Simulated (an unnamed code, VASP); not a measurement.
The cost of calculations on Ga3AsP2

The system is a crystal of composition Ga3AsP2. A run at the HSE06 level (6 atoms, 4×4×4 k mesh) needed 99 s in the unnamed code, on 4 threads of an Intel Xeon Platinum 8488C (Sapphire Rapids).

Cell: 6 atoms, space group Imm2, edges of 6.762 Å, angles of 146.4°, 60° and 131.8°, 21.04 Å³ per atom. Single points with forces, stress and bands on a path, run with the unnamed code. Settings: no spin polarisation. Each one ran with 4 threads of an Intel Xeon Platinum 8488C (Sapphire Rapids).

Method  Basis        k mesh  Gap (eV)  Pressure (GPa)  Largest force (eV/Å)  Wall time
PBE     PAW, 420 eV  8×8×8   1.31      2.6             0.054                 12 s
r²SCAN  PAW, 500 eV  8×8×8   1.75      0.0             0.003                 16 s
HSE06   PAW, 420 eV  4×4×4   2.15      0.7             0.004                 99 s
PBE0    PAW, 420 eV  4×4×4   2.82      0.5             0.004                 1.8 min

No ratio to PBE is drawn for r²SCAN, HSE06 or PBE0, since the runs differ in settings.

The cell is the same as above. Single points with forces and stress, computed with VASP 6.6.1. Settings: plane waves to 520 eV with PAW (As, Ga_d, P); no spin polarisation.

Method  k mesh  Gap (eV)  Pressure (GPa)  Largest force (eV/Å)  Notes
PBE     8×8×8   1.31      2.6             0.073                 also fields on a grid
r²SCAN  6×6×6   1.74      0.0             0.012
PBE0    4×4×4   2.85      0.3             0.004                 PRECFOCK = Fast; also fields on a grid

Starting cell: 6 atoms, space group Imm2, edges of 6.838 Å, angles of 146.4°, 60° and 131.8°, 21.76 Å³ per atom. Relaxation of cell and atoms, computed with VASP 6.6.1. Settings: plane waves to 550 eV with PAW (As, Ga_d, P); an 8×8×8 k mesh; no spin polarisation; r²SCAN. Result: relaxed volume 21.04 Å³/atom, gap 1.74 eV.

The HSE06 run was launched with:
    dft run input.yaml --threads 4 --pin off --max-ram 6451MiB --backend cpu --events-out ev --progress --plain --runs-dir out

Each time is the wall time of a single run on a shared host, where other jobs can slow it. The unnamed code was a development build of December 2026, and later builds may differ in speed. Gaps are read on the k mesh, which can miss the band edges. Results belong to these settings; their convergence is not shown here.
